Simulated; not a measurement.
# What LDA and CCSD(T) cost for CH6BClSi

CH6BClSi (SMILES C[SiH2]BCl) has 10 atoms, and is taken here as neutral and with spin multiplicity 1. A run at the CCSD(T)/def2-TZVPP level (230 basis functions) needed 48 s, on 2 threads of an Intel Xeon Platinum 8581C (Emerald Rapids). Every run below took under a minute.

Neighbour distances include: B–Cl 1.74 Å, Si–C 1.87 Å, B–Si 2.02 Å, Si–H 1.49 Å. Single points, computed with an electronic-structure code. Each run used 2 threads of an Intel Xeon Platinum 8581C (Emerald Rapids).

| Method | Basis | Energy (hartree) | Correlation energy (hartree) | HOMO–LUMO gap (eV) | Dipole (D) | Wall time | Notes |
| --- | --- | --- | --- | --- | --- | --- | --- |
| LDA | def2-TZVPP (230 functions) | −812.97769 | – | 3.29 | – | 1.0 s |  |
| BLYP-D4 | def2-TZVPP (230 functions) | −816.29048 | – | 3.53 | – | 1.6 s |  |
| B97M-V | def2-TZVPP (230 functions) | −816.14759 | – | 4.00 | – | 6.0 s |  |
| r²SCAN-D4 | def2-TZVPP (230 functions) | −816.22624 | – | 3.97 | 0.63 | 3.2 s | also forces |
| HSE06-D4 | def2-TZVPP (230 functions) | −815.95058 | – | 4.86 | – | 2.7 s |  |
| PBE0-D4 | def2-TZVPP (230 functions) | −815.97025 | – | 5.64 | – | 2.4 s |  |
| r²SCANh-D4 | def2-TZVPP (230 functions) | −816.22224 | – | 4.77 | – | 3.6 s |  |
| PBE-QIDH | def2-TZVPP (230 functions) | −815.78623 | – | – | – | 4.3 s | 12 frozen orbitals |
| MP2 | def2-QZVPP (434 functions) | −815.21528 | −0.63845 | – | – | 17 s | 12 frozen orbitals |
| RPA@PBE | def2-TZVPP (230 functions) | −815.56344 | −1.05968 | – | – | 3.7 s | 12 frozen orbitals |
| CCSD(T) | def2-TZVPP (230 functions) | −815.23030 | −0.67810 | – | – | 48 s | 12 frozen orbitals |

At the same numerical settings on the same kind of machine, PBE-QIDH/def2-TZVPP took about 4.3 times as long as LDA/def2-TZVPP, RPA@PBE/def2-TZVPP about 3.7 times and CCSD(T)/def2-TZVPP about 48 times. No ratio to LDA/def2-TZVPP is drawn for r²SCAN-D4/def2-TZVPP or MP2/def2-QZVPP, since the runs differ in settings.

The CCSD(T)/def2-TZVPP run was launched with `dft run in.yaml --threads 2 --pin off --events-out ev --progress --plain --max-ram 4352MiB`.

Times are wall-clock times, each measured once on a shared host, where other jobs can slow it. The program was a development build of December 2026, and later builds may differ in speed. Unless noted, its times include a search for a lower state from other starts. The results hold for the settings shown, and need not be converged.
